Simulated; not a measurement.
# How long does CCSD(T) take for CFSiSn?

CFSiSn (SMILES F[Si-]=[C]=[Sn]) has 4 atoms, and is taken here with a charge of −1 and with spin multiplicity 1. A run at the CCSD(T)/def2-SVPD level (99 basis functions) needed 54 s, on 1 thread of an AMD EPYC (Zen 3). Every run below took under a minute.

Neighbour distances: Sn–C 1.95 Å, Si–F 1.72 Å, Si–C 1.78 Å. Single points, run with an electronic-structure code. Settings: core potential. Hardware for each run: 1 thread of an AMD EPYC (Zen 3).

| Method | Basis | Energy (hartree) | Correlation energy (hartree) | HOMO–LUMO gap (eV) | Wall time | Notes |
| --- | --- | --- | --- | --- | --- | --- |
| PBE0 | def2-TZVPD (176 functions) | −641.57518 | – | 2.96 | 19 s | also forces |
| MP2 | def2-TZVPPD (181 functions) | −640.49694 | −0.85285 | – | 29 s | 11 frozen orbitals |
| CCSD(T) | def2-SVPD (99 functions) | −639.95659 | −0.58540 | – | 54 s | 11 frozen orbitals |

No ratio to PBE0/def2-TZVPD is drawn for MP2/def2-TZVPPD or CCSD(T)/def2-SVPD, since the runs differ in settings.

Another geometry was used too. Neighbour distances: Sn–C 1.93 Å, Si–F 1.82 Å, Si–C 1.78 Å. Single point, run with an electronic-structure code. Settings: def2-SVPD (99 functions); no search from other starts; core potential. r²SCAN-D4 took 6.3 s on 1 thread of an AMD EPYC (Zen 3). Result: energy −641.55704 hartree, HOMO–LUMO gap 1.84 eV.

The CCSD(T)/def2-SVPD run was launched with `dft run input.yaml --threads 1 --pin off --max-ram 2610MiB --events-out events.jsonl --progress --plain --runs-dir runs`.

Times are wall-clock times, each measured once on a host shared with other jobs, which makes it rough. The program was a development build of December 2026, and later builds may differ in speed. Unless noted, its times include a search for a lower state from other starts. Results belong to these settings; their convergence is not shown here.
